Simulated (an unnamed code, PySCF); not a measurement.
# The cost of calculations on SiH4SeO3

SiH4SeO3 (SMILES O[Si](O)(O)[SeH]) has 9 atoms, and is taken here as neutral and with spin multiplicity 1. A run at the CCSD(T)/def2-TZVPP level (239 basis functions) needed 4.1 min in the unnamed code, on 4 threads of an Arm Neoverse V1.

Neighbour distances: Si–Se 2.27 Å, Si–O 1.63 to 1.64 Å, Se–H 1.47 Å, O–H 0.96 Å. Single points, run with the unnamed code. Hardware for each run: 4 threads of an Arm Neoverse V1.

| Method | Basis | Energy (hartree) | Correlation energy (hartree) | HOMO–LUMO gap (eV) | Dipole (D) | Wall time | Notes |
| --- | --- | --- | --- | --- | --- | --- | --- |
| LDA | def2-TZVPP (239 functions) | −2913.24469 | – | 5.17 | – | 1.4 s |  |
| revPBE-D4 | def2-TZVPP (239 functions) | −2919.11621 | – | 5.23 | – | 2.2 s |  |
| B97M-V | def2-TZVPP (239 functions) | −2918.85659 | – | 5.76 | – | 9.5 s |  |
| r²SCAN-D4 | def2-TZVPP (239 functions) | −2919.29814 | – | 5.92 | 1.94 | 5.5 s | also forces |
| HSE06-D4 | def2-TZVPP (239 functions) | −2918.78575 | – | 6.50 | – | 4.0 s |  |
| PBE0-D4 | def2-TZVPP (239 functions) | −2918.79947 | – | 7.27 | – | 3.6 s |  |
| r²SCANh-D4 | def2-TZVPP (239 functions) | −2919.27983 | – | 6.66 | – | 6.0 s |  |
| PBE-QIDH | def2-TZVPP (239 functions) | −2918.36830 | – | – | – | 6.5 s | 17 frozen orbitals |
| MP2 | def2-QZVPP (450 functions) | −2917.56895 | −1.48344 | – | – | 23 s | 17 frozen orbitals |
| RPA@PBE | def2-TZVPP (239 functions) | −2917.63971 | −1.69071 | – | – | 6.0 s | 17 frozen orbitals |
| CCSD(T) | def2-TZVPP (239 functions) | −2917.18356 | −1.16610 | – | – | 4.1 min | 17 frozen orbitals |

With matching settings and hardware, PBE-QIDH/def2-TZVPP took about 4.7 times as long as LDA/def2-TZVPP, RPA@PBE/def2-TZVPP about 4.3 times and CCSD(T)/def2-TZVPP about 170 times. No ratio to LDA/def2-TZVPP is drawn for r²SCAN-D4/def2-TZVPP or MP2/def2-QZVPP, since the runs differ in settings.

Neighbour distances: Si–Se 2.27 Å, Si–O 1.63 to 1.64 Å, Se–H 1.47 Å, O–H 0.96 Å. Single points, run with PySCF 2.14.0. Each one ran with 1 thread of an Intel Xeon at 2.5 GHz (Skylake/Cascade Lake).

| Method | Basis | Energy (hartree) | Correlation energy (hartree) | HOMO–LUMO gap (eV) | Dipole (D) | Notes |
| --- | --- | --- | --- | --- | --- | --- |
| PBE | pcseg-2 (223 functions) | −2918.74218 | – | 4.97 | 1.85 | also forces |
| r²SCAN | def2-SVP (112 functions) | −2918.59563 | – | 5.97 | 2.23 | also forces |
| HF | def2-SVP (112 functions) | −2915.30595 | – | 13.54 | 2.23 | also forces |
| PBE0 | def2-SVP (112 functions) | −2918.09014 | – | 7.49 | 2.16 | also forces |
| MP2 | STO-3G (46 functions) | −2883.24142 | −0.15071 | – | – | 17 frozen orbitals; also forces |
| CCSD(T) | def2-SVP (112 functions) | −2916.23405 | −0.92810 | – | – | 17 frozen orbitals |

On like hardware and at like settings, PBE0/def2-SVP took about as long as r²SCAN/def2-SVP. No ratio to r²SCAN/def2-SVP is drawn for MP2/STO-3G or CCSD(T)/def2-SVP, since the runs differ in settings.

The CCSD(T)/def2-TZVPP run was launched with `dft run in.yaml --threads 4 --pin off --events-out ev --progress --plain --max-ram 10444MiB`.

Times are wall-clock times, each measured once on a shared host, where other jobs can slow it. The unnamed code was a development build of December 2026, and later builds may differ in speed. Unless noted, its times include a search for a lower state from other starts. Results belong to these settings; their convergence is not shown here.
